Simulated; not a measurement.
# The cost of calculations on C3H5Cl3

C3H5Cl3 (SMILES ClCC(Cl)CCl) has 11 atoms, and is taken here as neutral and with spin multiplicity 3, which need not be its ground state. A run at the RPA@HF/ANO-RCC-VTZP level (262 basis functions) finished in 2.7 min, on 2 threads of an AMD EPYC 7R13 (Zen 3). Every run below took under five minutes.

Neighbour distances: C–Cl 1.77 to 1.79 Å, C–C 1.51 to 1.52 Å, C–H 1.09 Å. Single points, run with an electronic-structure code. Settings: unrestricted. Hardware for each run: 1 thread of an Arm Neoverse V2.
- HF (3-21G, 76 functions): 16 s; energy −1487.49651 hartree
- B3LYP (6-31G*, 112 functions): 91 s; energy −1497.67771 hartree

No cost ratio is given, since the runs differ in settings.

Neighbour distances: C–Cl 1.77 to 1.79 Å, C–C 1.51 to 1.52 Å, C–H 1.09 Å. Single point, computed with an electronic-structure code. Settings: ANO-RCC-VTZP (262 functions); unrestricted; density fitting. RPA@HF (18 frozen orbitals) took 2.7 min on 2 threads of an AMD EPYC 7R13 (Zen 3). Result: energy −1500.43480 hartree, correlation energy −1.27286 hartree.

The RPA@HF/ANO-RCC-VTZP run was launched with `dft run in.yaml --threads 2 --pin off --events-out ev --progress --plain --max-ram 22528MiB --backend cpu`.

Times are wall-clock times, each measured once on a host shared with other jobs, which makes it rough. The times of the program are those of a development build of December 2026. Unless noted, its times include a search for a lower state from other starts. Results belong to these settings; their convergence is not shown here.
